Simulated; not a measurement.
# The cost of calculations on C2H6FY

C2H6FY (SMILES [CH3][Y]([CH3])[F]) has 10 atoms, and is taken here as neutral and with spin multiplicity 3, which need not be its ground state. A run at the RPA@HF/def2-TZVP level (169 basis functions) needed 34 s, on 4 threads of an Intel Xeon Platinum 8259CL (Cascade Lake). Every run below took under a minute.

Neighbour distances: Y–F 1.99 Å, Y–C 2.34 Å, C–H 1.10 Å. Single points, computed with an electronic-structure code. Settings: core potential. Each run used 4 threads of an Intel Xeon Platinum 8259CL (Cascade Lake).

| Method | Basis | Energy (hartree) | Correlation energy (hartree) | Wall time | Notes |
| --- | --- | --- | --- | --- | --- |
| B3LYP5 | def2-SVPD (145 functions) | −217.80262 | – | 4.1 s | unrestricted; scalar-relativistic |
| RPA@HF | def2-TZVP (169 functions) | −217.37064 | −0.78117 | 34 s | 7 frozen orbitals; restricted open-shell |

No cost ratio is given, since the runs differ in settings.

The RPA@HF/def2-TZVP run was launched with `dft run in.yaml --threads 4 --pin off --events-out ev --progress --plain --max-ram 10444MiB`.

Times are wall-clock times, each measured once on a shared host, where other jobs can slow it. The times of the program are those of a development build of December 2026. Unless noted, its times include a search for a lower state from other starts. Results belong to these settings; their convergence is not shown here.
